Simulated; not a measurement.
# Timings for C5H7ClSi: r²SCAN, CCSD(T) and more

C5H7ClSi (SMILES [SiH3]C1C=CC=C1Cl) has 14 atoms, and is taken here as neutral and with spin multiplicity 1. A run at the CCSD(T)/def2-SVP level (141 basis functions) finished in 90 s, on 2 threads of an AMD EPYC (Zen 3).

Neighbour distances include: C–Cl 1.73 Å, Si–C 1.92 Å, C–C 1.36 to 1.50 Å, Si–H 1.49 Å. Single points, computed with an electronic-structure code. Hardware for each run: 2 threads of an AMD EPYC (Zen 3).

| Method | Basis | Energy (hartree) | Correlation energy (hartree) | Wall time | Notes |
| --- | --- | --- | --- | --- | --- |
| MP2 | def2-TZVPP (337 functions) | −943.01683 | −1.11858 | 62 s | 15 frozen orbitals |
| CCSD(T) | def2-SVP (141 functions) | −942.42638 | −0.99947 | 90 s | 15 frozen orbitals |

No cost ratio is given, since the runs differ in settings.

Another geometry was used too. Neighbour distances include: C–Cl 1.71 Å, Si–C 1.93 Å, C–C 1.35 to 1.48 Å, Si–H 1.46 Å. Single point, computed with an electronic-structure code. Settings: def2-SVP (141 functions); no search from other starts. r²SCAN-D4 took 10 s on 2 threads of an AMD EPYC (Zen 3). Result: energy −943.85108 hartree, HOMO–LUMO gap 4.01 eV.

The CCSD(T)/def2-SVP run was launched with `dft run input.yaml --threads 2 --pin off --max-ram 5220MiB --events-out events.jsonl --progress --plain --runs-dir runs`.

Each time is the wall time of a single run on a host shared with other jobs, which makes it rough. The program was a development build of December 2026, and later builds may differ in speed. Unless noted, its times include a search for a lower state from other starts. Results belong to these settings; their convergence is not shown here.
